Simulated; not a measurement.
What r²SCAN and CCSD(T) cost for CH5GaSi

CH5GaSi (SMILES [CH3][Ga+][SiH2-]) has 8 atoms, and is taken here as neutral and with spin multiplicity 1. A run at the CCSD(T)/def2-TZVP level (146 basis functions) finished in 41 s, on 1 thread of an Arm Neoverse V1. Every run below took under a minute.

Neighbour distances: Ga–Si 2.44 Å, Ga–C 2.15 Å, Si–H 1.53 Å, C–H 1.10 Å. Single points, computed with an electronic-structure code. Each one ran with 1 thread of an Arm Neoverse V1.

Method     Basis                    Energy (hartree)  Wall time  Notes
r²SCAN-D4  def2-SVP (89 functions)  −2254.97380       2.6 s      no search from other starts
HF         STO-3G (37 functions)    −2226.65991       0.93 s

No ratio is drawn from the two times, since the runs differ in settings.

Another geometry was used too. Neighbour distances: Ga–Si 2.36 Å, Ga–C 2.00 Å, Si–H 1.52 Å, C–H 1.09 to 1.10 Å. Single point, run with an electronic-structure code. Settings: def2-TZVP (146 functions). CCSD(T) (15 frozen orbitals) took 41 s on 1 thread of an Arm Neoverse V1. Result: energy −2253.49154 hartree, correlation energy −0.56708 hartree.

The CCSD(T)/def2-TZVP run was launched with:
    dft run input.yaml --threads 1 --pin off --max-ram 2610MiB --events-out events.jsonl --progress --plain --runs-dir runs

Times are wall-clock times, each measured once on a host shared with other jobs, which makes it rough. The times of the program are those of a development build of December 2026. Unless noted, its times include a search for a lower state from other starts. The results hold for the settings shown, and need not be converged.
